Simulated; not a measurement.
What PBE and r²SCAN cost for Ta3Cu

The system is a crystal of composition Ta3Cu. A run at the r²SCAN level (4 atoms, 10×10×6 k mesh) finished in 11 s, on 1 thread of an Intel Xeon 6975P-C (Granite Rapids). Every run below took under a minute.

Starting cell: 4 atoms, space group P4/mmm, edges of 4.007, 4.007 and 4.280 Å, angles of 90°, 17.18 Å³ per atom. Relaxation of cell and atoms, run with an electronic-structure code. Settings: plane waves to 420 eV with PAW; a 5×5×5 k mesh; no spin polarisation. PBE took 16 s on 1 thread of an Intel Xeon 6975P-C (Granite Rapids). Result: relaxed volume 25.60 Å³/atom, no gap.

Another cell: 4 atoms, space group P4/mmm, edges of 3.327, 3.327 and 6.072 Å, angles of 90°, 16.80 Å³ per atom. Single point with forces and stress, run with an electronic-structure code. Settings: plane waves to 500 eV with PAW; a 10×10×6 k mesh; no spin polarisation. r²SCAN took 11 s on 1 thread of an Intel Xeon 6975P-C (Granite Rapids). Result: no gap, pressure −3.6 GPa.

The r²SCAN run was launched with:
    dft run input.yaml --threads 1 --pin off --max-ram 2560MiB --backend cpu --events-out ev --progress --plain --runs-dir out

Times are wall-clock times, each measured once on a host shared with other jobs, which makes it rough. The times of the program are those of a development build of December 2026. Results belong to these settings; their convergence is not shown here.
